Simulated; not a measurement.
C2H2BMg: results and run times by method

C2H2BMg (SMILES BC#[C][Mg]) has 6 atoms, and is taken here as neutral and with spin multiplicity 2. A run at the CCSD(T)/def2-SVP level (70 basis functions) needed 11 s, on 2 threads of an Arm Neoverse N1.

Neighbour distances: Mg–C 2.07 Å, C–C 1.23 Å, B–C 1.49 Å, B–H 1.19 Å. Single points, computed with an electronic-structure code. Settings: unrestricted. Each run used 2 threads of an Arm Neoverse N1.

Method   Basis                       Energy (hartree)  Correlation energy (hartree)  Dipole (D)  Wall time  Notes
PBE0     def2-TZVPD (164 functions)  −302.03677        –                             3.16        9.6 s      also forces
MP2      def2-TZVPP (153 functions)  −301.72859        −0.56681                      –           7.8 s      4 frozen orbitals
CCSD(T)  def2-SVP (70 functions)     −301.35668        −0.38199                      –           11 s       4 frozen orbitals

No ratio to PBE0/def2-TZVPD is drawn for MP2/def2-TZVPP or CCSD(T)/def2-SVP, since the runs differ in settings.

Another geometry was used too. Neighbour distances: Mg–C 2.08 Å, C–C 1.23 Å, B–C 1.49 Å, B–H 1.18 Å. Single point, computed with an electronic-structure code. Settings: def2-SVP (70 functions); unrestricted; no search from other starts. r²SCAN-D4 took 3.6 s on 2 threads of an Arm Neoverse N1. Result: energy −301.99174 hartree.

The CCSD(T)/def2-SVP run was launched with:
    dft run input.yaml --threads 2 --pin off --max-ram 4350MiB --events-out events.jsonl --progress --plain --runs-dir runs

Times are wall-clock times, each measured once on a host shared with other jobs, which makes it rough. The program was a development build of December 2026, and later builds may differ in speed. Unless noted, its times include a search for a lower state from other starts. Results belong to these settings; their convergence is not shown here.
